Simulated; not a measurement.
# How long does CCSD(T) take for C2H5Ge?

C2H5Ge (SMILES [CH2+][CH2][GeH]) has 8 atoms, and is taken here with a charge of +1 and with spin multiplicity 1. A run at the CCSD(T)/def2-TZVP level (140 basis functions) took 15 s, on 1 thread of an Intel Xeon 6975P-C (Granite Rapids). Every run below took under a minute.

Neighbour distances: Ge–C 2.27 Å, C–C 1.37 Å, Ge–H 1.62 Å, C–H 1.09 Å. Single points, run with an electronic-structure code. Hardware for each run: 1 thread of an Intel Xeon 6975P-C (Granite Rapids).

| Method | Basis | Energy (hartree) | Wall time | Notes |
| --- | --- | --- | --- | --- |
| r²SCAN-D4 | def2-SVP (85 functions) | −2155.50704 | 1.3 s | no search from other starts |
| HF | STO-3G (33 functions) | −2129.18470 | 0.16 s |  |

No cost ratio is given, since the runs differ in settings.

Another geometry was used too. Neighbour distances: Ge–C 2.25 Å, C–C 1.38 Å, Ge–H 1.60 Å, C–H 1.10 Å. Single point, run with an electronic-structure code. Settings: def2-TZVP (140 functions). CCSD(T) (11 frozen orbitals) took 15 s on 1 thread of an Intel Xeon 6975P-C (Granite Rapids). Result: energy −2154.32816 hartree, correlation energy −0.59338 hartree.

The CCSD(T)/def2-TZVP run was launched with `dft run input.yaml --threads 1 --pin off --max-ram 2610MiB --events-out events.jsonl --progress --plain --runs-dir runs`.

Times are wall-clock times, each measured once on a shared host, where other jobs can slow it. The program was a development build of December 2026, and later builds may differ in speed. Unless noted, its times include a search for a lower state from other starts. The results hold for the settings shown, and need not be converged.
